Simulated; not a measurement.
# What HF and r²SCAN cost for GeN2H3F3

GeN2H3F3 (SMILES N=[NH2+].[F][Ge-]([F])[F]) has 9 atoms, and is taken here as neutral and with spin multiplicity 1. A run at the r²SCAN-D4/def2-SVP level (117 basis functions) took 1.3 s, on 2 threads of an Intel Xeon 6975P-C (Granite Rapids). Every run below took under ten seconds.

Neighbour distances: Ge–F 1.94 to 2.13 Å, N–N 1.22 Å, N–H 1.02 to 1.04 Å. No bond of normal length joins GeF3 and N2H3, which come within 1.75 Å. Single points, computed with an electronic-structure code. Hardware for each run: 2 threads of an Intel Xeon 6975P-C (Granite Rapids).
- r²SCAN-D4 (def2-SVP, 117 functions; no search from other starts): 1.3 s; energy −2487.08936 hartree, HOMO–LUMO gap 2.72 eV
- HF (STO-3G, 46 functions): 0.20 s; energy −2454.81544 hartree

No ratio is drawn from the two times, since the runs differ in settings.

The r²SCAN-D4/def2-SVP run was launched with `dft run input.yaml --threads 2 --pin off --max-ram 4350MiB --events-out events.jsonl --progress --plain --runs-dir runs`.

Times are wall-clock times, each measured once on a shared host, where other jobs can slow it. The program was a development build of December 2026, and later builds may differ in speed. Unless noted, its times include a search for a lower state from other starts. The results hold for the settings shown, and need not be converged.
